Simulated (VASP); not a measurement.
Mg3B7O13Br: results and run times by method

The system is a periodic cell of composition Mg3B7O13Br. A run at the r²SCAN level (48 atoms, 3×3×3 k mesh) needed 4.3 min in VASP, on one NVIDIA H100 GPU and 1 MPI rank on an Intel Xeon Platinum 8481C (Sapphire Rapids).

Cell: 48 atoms, space group F-43c, edges of 8.622 Å, angles of 60°, 9.44 Å³ per atom. Single points with forces, stress and field gradients, computed with VASP 6.6.1. Settings: plane waves to 520 eV with PAW (B, Br, Mg, O); a 3×3×3 k mesh; no spin polarisation.

Method  Gap (eV)  Pressure (GPa)  Largest force (eV/Å)  Wall time  Hardware
PBE     5.93      −0.2            0.022                 12 min     1 MPI rank, Intel Xeon Platinum 8259CL (Cascade Lake)
r²SCAN  6.73      −4.9            0.130                 4.3 min    1 × NVIDIA H100 + 1 MPI rank, Intel Xeon Platinum 8481C (Sapphire Rapids)

No cost ratio is given, since the runs differ in hardware and settings. From PBE to r²SCAN the gap goes from 5.93 to 6.73 eV. The time of r²SCAN includes a first step with PBE, which took 88 s.

Each step of the r²SCAN run was launched with:
    mpirun -np 1 vasp_std > vasp.out

Each time is the wall time of a single run on a shared host, where other jobs can slow it. Other jobs may have used the GPU too. Gaps are read on the k mesh, which can miss the band edges. Results belong to these settings; their convergence is not shown here.
